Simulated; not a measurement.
# C6H3Li3: results and run times by method

C6H3Li3 has 12 atoms, and is taken here as neutral and with spin multiplicity 1. A run at the r²SCAN-D4/def2-SVP level (126 basis functions) needed 1.9 s, on 2 threads of an Intel Xeon Platinum 8488C (Sapphire Rapids). Every run below took under ten seconds.

Neighbour distances include: C–C 1.21 to 1.37 Å, Li–C 1.91 to 2.46 Å, Li–Li 2.75 to 3.09 Å, C–H 1.05 to 1.06 Å. Single points, run with an electronic-structure code. Each run used 2 threads of an Intel Xeon Platinum 8488C (Sapphire Rapids).

| Method | Basis | Energy (hartree) | Wall time | Notes |
| --- | --- | --- | --- | --- |
| r²SCAN-D4 | def2-SVP (126 functions) | −252.46566 | 1.9 s | no search from other starts |
| HF | STO-3G (48 functions) | −247.98368 | 0.26 s |  |

No cost ratio is given, since the runs differ in settings.

The r²SCAN-D4/def2-SVP run was launched with `dft run input.yaml --threads 2 --pin off --max-ram 4350MiB --events-out events.jsonl --progress --plain --runs-dir runs`.

Times are wall-clock times, each measured once on a host shared with other jobs, which makes it rough. The times of the program are those of a development build of December 2026. Unless noted, its times include a search for a lower state from other starts. Results belong to these settings; their convergence is not shown here.
